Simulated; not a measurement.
# C9H6N2: results and run times by method

C9H6N2 (SMILES N#CC1N=Cc2ccccc21) has 17 atoms, and is taken here as neutral and with spin multiplicity 1. A run at the r²SCAN-D4/def2-SVP level (184 basis functions) finished in 2.4 s, on 8 threads of an Intel Xeon Platinum 8259CL (Cascade Lake).

Neighbour distances: C–N 1.14 to 1.46 Å, C–C 1.38 to 1.51 Å, C–H 1.08 to 1.10 Å. Single points, run with an electronic-structure code. Each run used 8 threads of an Intel Xeon Platinum 8259CL (Cascade Lake).

| Method | Basis | Energy (hartree) | HOMO–LUMO gap (eV) | Wall time | Notes |
| --- | --- | --- | --- | --- | --- |
| r²SCAN-D4 | def2-SVP (184 functions) | −455.44010 | 4.30 | 2.4 s | no search from other starts |
| HF | STO-3G (61 functions) | −447.56484 | – | 0.57 s |  |

No ratio is drawn from the two times, since the runs differ in settings.

The r²SCAN-D4/def2-SVP run was launched with `dft run input.yaml --threads 8 --pin off --max-ram 13920MiB --events-out events.jsonl --progress --plain --runs-dir runs`.

Each time is the wall time of a single run on a shared host, where other jobs can slow it. The times of the program are those of a development build of December 2026. Unless noted, its times include a search for a lower state from other starts. Results belong to these settings; their convergence is not shown here.
